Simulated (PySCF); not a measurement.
# The cost of calculations on AcNH3

AcNH3 has 5 atoms, and is taken here with a charge of +3 and with spin multiplicity 1. A run at the CAM-B3LYP level (116 basis functions) finished in 9.7 s in PySCF, on 2 threads of an Arm Neoverse V1, building on an earlier run. Every run below took under ten seconds.

Neighbour distances: Ac–N 2.56 Å, N–H 1.04 Å. Single points with forces, run with PySCF 2.14.0. Settings: Ac Stuttgart RSC 1997 with ECP60, N def2-SVP, H def2-SVP (116 functions); density fitting; started from an earlier run. Each run used 2 threads of an Arm Neoverse V1.

| Method | Energy (hartree) | HOMO–LUMO gap (eV) | Wall time |
| --- | --- | --- | --- |
| BP86 | −431.08902 | 5.81 | 7.7 s |
| M06-L | −431.03264 | 6.42 | 9.8 s |
| CAM-B3LYP | −430.87700 | 10.17 | 9.7 s |
| TPSSh | −430.80556 | 6.89 | 8.6 s |

No ratio to BP86 is drawn for M06-L, CAM-B3LYP or TPSSh, because of a start from an earlier run.

The CAM-B3LYP run was launched with `OMP_NUM_THREADS=2 python run.py`.

Each time is the wall time of a single run on a host shared with other jobs, which makes it rough. Results belong to these settings; their convergence is not shown here.
